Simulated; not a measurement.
# How long does HSE06 take for B3Sb2N?

The system is a crystal of composition B3Sb2N. A run at the HSE06 level (6 atoms, 6×6×6 k mesh) finished in 3.8 min, on 4 threads of an Arm Neoverse V1. Every run below took under five minutes.

Cell: 6 atoms, space group I-4m2, edges of 7.561 Å, angles of 154°, 154° and 37°, 13.79 Å³ per atom. Single points with forces, stress and bands on a path, run with an electronic-structure code. Settings: no spin polarisation. Each run used 4 threads of an Arm Neoverse V1.
- PBE (plane waves to 420 eV with PAW; 10×10×10 mesh): 10 s; no gap, pressure 1.5 GPa, largest force 0.234 eV/Å
- r²SCAN (plane waves to 500 eV with PAW; 10×10×10 mesh): 19 s; no gap, pressure 0.0 GPa, largest force 0.001 eV/Å
- HSE06 (plane waves to 420 eV with PAW; 6×6×6 mesh): 3.8 min; no gap, pressure −2.3 GPa, largest force 0.062 eV/Å

No ratio to PBE is drawn for r²SCAN or HSE06, since the runs differ in settings.

Starting cell: 6 atoms, space group I-4m2, edges of 7.601 Å, angles of 154.1°, 154.1° and 36.9°, 13.91 Å³ per atom. Relaxation of cell and atoms, run with an electronic-structure code. Further output: fields on a grid. Settings: plane waves to 500 eV with PAW; a 10×10×10 k mesh; no spin polarisation. r²SCAN took 1.8 min on 4 threads of an Arm Neoverse V1. Result: relaxed volume 13.79 Å³/atom, no gap.

The HSE06 run was launched with `dft run input.yaml --threads 4 --pin off --max-ram 6451MiB --backend cpu --events-out ev --progress --plain --runs-dir out`.

Each time is the wall time of a single run on a host shared with other jobs, which makes it rough. The times of the program are those of a development build of December 2026. Results belong to these settings; their convergence is not shown here.
